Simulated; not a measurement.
# How long does CCSD(T) take for Ge2HF2?

Ge2HF2 has 5 atoms, and is taken here with a charge of +1 and with spin multiplicity 1. A run at the CCSD(T)/def2-TZVP level (164 basis functions) finished in 56 s, on 2 threads of an Intel Xeon Platinum 8259CL (Cascade Lake). Every run below took under a minute.

Neighbour distances: Ge–Ge 2.75 Å, Ge–F 2.01 Å, Ge–H 1.84 Å. Single points, computed with an electronic-structure code. Each one ran with 2 threads of an Intel Xeon Platinum 8259CL (Cascade Lake).

| Method | Basis | Energy (hartree) | Correlation energy (hartree) | HOMO–LUMO gap (eV) | Wall time | Notes |
| --- | --- | --- | --- | --- | --- | --- |
| PBE0 | def2-TZVPD (197 functions) | −4353.46481 | – | 6.29 | 7.5 s | also forces |
| CCSD(T) | def2-TZVP (164 functions) | −4351.07002 | −0.98712 | – | 56 s | 20 frozen orbitals |

No ratio is drawn from the two times, since the runs differ in settings.

The CCSD(T)/def2-TZVP run was launched with `dft run input.yaml --threads 2 --pin off --max-ram 4350MiB --events-out events.jsonl --progress --plain --runs-dir runs`.

Each time is the wall time of a single run on a shared host, where other jobs can slow it. The program was a development build of December 2026, and later builds may differ in speed. Unless noted, its times include a search for a lower state from other starts. Results belong to these settings; their convergence is not shown here.
